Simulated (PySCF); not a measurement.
# C6H9N3Si: results and run times by method

C6H9N3Si (SMILES [SiH3]c1nnncc1C1CC1) has 19 atoms, and is taken here as neutral and with spin multiplicity 1. An NMR calculation at the PBE0/pcSseg-1 level (222 basis functions) finished in 42 s in PySCF, on 1 thread of an Arm Neoverse V1. Every run below took under five minutes.

Neighbour distances include: Si–C 1.90 Å, N–N 1.31 Å, C–N 1.33 to 1.34 Å, C–C 1.40 to 1.51 Å. NMR calculations, computed with PySCF 2.14.0 (with in-house routines). Settings: pcSseg-1 (222 functions); density fitting. Each run used 1 thread of an Arm Neoverse V1.
- KT3: 61 s; mean C shielding 105.1 ppm, mean H shielding 28.24 ppm, HOMO–LUMO gap 3.18 eV
- PBE0 (continuum solvent, tetrahydrofuran): 42 s; mean C shielding 98.9 ppm, mean H shielding 27.89 ppm, HOMO–LUMO gap 5.64 eV

No cost ratio is given, since the runs differ in settings.

Times are wall-clock times, each measured once on a shared host, where other jobs can slow it. Results belong to these settings; their convergence is not shown here.
